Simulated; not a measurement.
# Timings for CH2KLiN: PBE0, CCSD(T) and more

CH2KLiN has 6 atoms, and is taken here with a charge of −1 and with spin multiplicity 1. A run at the CCSD(T)/def2-SVPD level (95 basis functions) needed 9.6 s, on 1 thread of an Arm Neoverse V1. Every run below took under ten seconds.

Neighbour distances: C–N 1.18 Å, Li–N 1.86 Å, K–H 2.42 to 2.48 Å, Li–H 1.70 Å. Single points, computed with an electronic-structure code. Hardware for each run: 1 thread of an Arm Neoverse V1.

| Method | Basis | Energy (hartree) | Correlation energy (hartree) | HOMO–LUMO gap (eV) | Wall time | Notes |
| --- | --- | --- | --- | --- | --- | --- |
| PBE0 | def2-TZVPD (145 functions) | −701.25673 | – | 3.59 | 5.1 s | also forces |
| MP2 | def2-TZVPPD (166 functions) | −700.72837 | −0.58474 | – | 4.2 s | 7 frozen orbitals |
| CCSD(T) | def2-SVPD (95 functions) | −700.38823 | −0.43612 | – | 9.6 s | 7 frozen orbitals |

No ratio to PBE0/def2-TZVPD is drawn for MP2/def2-TZVPPD or CCSD(T)/def2-SVPD, since the runs differ in settings.

The CCSD(T)/def2-SVPD run was launched with `dft run input.yaml --threads 1 --pin off --max-ram 2610MiB --events-out events.jsonl --progress --plain --runs-dir runs`.

Each time is the wall time of a single run on a shared host, where other jobs can slow it. The program was a development build of December 2026, and later builds may differ in speed. Unless noted, its times include a search for a lower state from other starts. Results belong to these settings; their convergence is not shown here.
